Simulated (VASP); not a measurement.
# MoRu2Pd: results and run times by method

The system is a crystal of composition MoRu2Pd. A run at the r²SCAN level (4 atoms, 11×11×3 k mesh) finished in 4.5 min in VASP, with 1 MPI rank on an AMD EPYC (Zen 5).

Cell: 4 atoms, space group P-6m2, edges of 2.773, 2.773 and 8.895 Å, angles of 90°, 90° and 120°, 14.81 Å³ per atom. Single points with forces and stress, computed with VASP 6.6.1. Settings: no spin polarisation.
- PBE (plane waves to 520 eV with PAW (Mo_sv, Pd, Ru_pv); 6×6×2 mesh): 16 s with 1 MPI rank on an Intel Xeon 6975P-C (Granite Rapids); no gap, pressure −2.4 GPa, largest force 0.052 eV/Å
- r²SCAN (plane waves to 550 eV with PAW (Mo_sv, Pd, Ru_pv); 11×11×3 mesh): 4.5 min with 1 MPI rank on an AMD EPYC (Zen 5); no gap, pressure −6.0 GPa, largest force 0.127 eV/Å

No cost ratio is given, since the runs differ in hardware and settings. The time of r²SCAN includes a first step with PBE, which took 50 s.

Each step of the r²SCAN run was launched with `mpirun -np 1 vasp_std > vasp.out`.

Times are wall-clock times, each measured once on a host shared with other jobs, which makes it rough. The results hold for the settings shown, and need not be converged.
